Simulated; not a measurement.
# How long does CCSD(T) take for C7H5F?

C7H5F (SMILES C#CC1=CCC(F)=C1) has 13 atoms, and is taken here as neutral and with spin multiplicity 1. A run at the CCSD(T)/def2-SVP level (137 basis functions) finished in 70 s, on 2 threads of an Intel Xeon at 2.5 GHz (Skylake/Cascade Lake). Every run below took under five minutes.

Neighbour distances: C–F 1.33 Å, C–C 1.21 to 1.50 Å, C–H 1.07 to 1.11 Å. Single points, computed with an electronic-structure code. Each run used 2 threads of an Intel Xeon at 2.5 GHz (Skylake/Cascade Lake).
- MP2 (def2-TZVPP, 318 functions; 8 frozen orbitals): 36 s; energy −368.78848 hartree, correlation energy −1.33209 hartree
- CCSD(T) (def2-SVP, 137 functions; 8 frozen orbitals): 70 s; energy −368.20706 hartree, correlation energy −1.17094 hartree

No cost ratio is given, since the runs differ in settings.

Another geometry was used too. Neighbour distances: C–F 1.34 Å, C–C 1.20 to 1.49 Å, C–H 1.05 to 1.09 Å. Single point, run with an electronic-structure code. Settings: def2-SVP (137 functions); no search from other starts. r²SCAN-D4 took 4.5 s on 2 threads of an Intel Xeon at 2.5 GHz (Skylake/Cascade Lake). Result: energy −369.00544 hartree, HOMO–LUMO gap 3.61 eV.

The CCSD(T)/def2-SVP run was launched with `dft run input.yaml --threads 2 --pin off --max-ram 5220MiB --events-out events.jsonl --progress --plain --runs-dir runs`.

Each time is the wall time of a single run on a shared host, where other jobs can slow it. The program was a development build of December 2026, and later builds may differ in speed. Unless noted, its times include a search for a lower state from other starts. The results hold for the settings shown, and need not be converged.
